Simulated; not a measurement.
# Timings for C2HOSi: r²SCAN and PBE0

C2HOSi (SMILES C#C[Si-]=O) has 5 atoms, and is taken here with a charge of −1 and with spin multiplicity 3, which need not be its ground state. A run at the PBE0/def2-TZVPD level (166 basis functions) finished in 7.2 s, on 1 thread of an Arm Neoverse V2. Every run below took under ten seconds.

Neighbour distances: Si–O 1.59 Å, Si–C 1.97 Å, C–C 1.23 Å, C–H 1.07 Å. Single point, run with an electronic-structure code. Settings: def2-TZVPD (166 functions); unrestricted. PBE0 took 7.2 s on 1 thread of an Arm Neoverse V2. Result: energy −441.21771 hartree.

Another geometry was used too. Neighbour distances: Si–O 1.55 Å, Si–C 1.92 Å, C–C 1.22 Å, C–H 1.07 Å. Single point, run with an electronic-structure code. Settings: def2-SVPD (95 functions); unrestricted; no search from other starts. r²SCAN-D4 took 3.9 s on 1 thread of an Arm Neoverse V2. Result: energy −441.13414 hartree.

The PBE0/def2-TZVPD run was launched with `dft run input.yaml --threads 1 --pin off --max-ram 2610MiB --events-out events.jsonl --progress --plain --runs-dir runs`.

Times are wall-clock times, each measured once on a shared host, where other jobs can slow it. The times of the program are those of a development build of December 2026. Unless noted, its times include a search for a lower state from other starts. Results belong to these settings; their convergence is not shown here.
